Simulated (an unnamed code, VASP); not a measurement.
# The cost of calculations on RhSb

The system is a crystal of composition RhSb.

Starting cell: 8 atoms, space group Pnma, edges of 6.014, 3.944 and 6.409 Å, angles of 90°, 19.00 Å³ per atom. Relaxations of cell and atoms, run with the unnamed code. Settings: a 6×10×6 k mesh; no spin polarisation.

| Method | Basis | Relaxed volume (Å³/atom) | Gap (eV) | Wall time | Hardware |
| --- | --- | --- | --- | --- | --- |
| PBE | PAW, 420 eV | 19.02 | none | 14 min | 1 thread, Intel Xeon at 2.5 GHz (Skylake/Cascade Lake) |
| r²SCAN | PAW, 500 eV | 18.62 | none | 3.4 min | 4 threads, Arm Neoverse V1 |

No ratio is drawn from the two times, since the runs differ in hardware and settings.

Another cell: 8 atoms, space group Pnma, edges of 6.352, 5.970 and 3.888 Å, angles of 90°, 18.43 Å³ per atom. Single point with forces and stress, computed with VASP 6.6.1. Settings: plane waves to 400 eV with PAW (Rh_pv, Sb); a 2×2×3 k mesh; no spin polarisation. HSE06 result: no gap, pressure −3.9 GPa, largest force 0.190 eV/Å.

HSE06 includes a first step with PBE.

Each step of the HSE06 run was launched with `mpirun -np 1 vasp_std > vasp.out`.

Times are wall-clock times, each measured once on a shared host, where other jobs can slow it. The unnamed code was a development build of December 2026, and later builds may differ in speed. The 2×2×3 mesh is coarse, and a denser one would cost more. The results hold for the settings shown, and need not be converged.
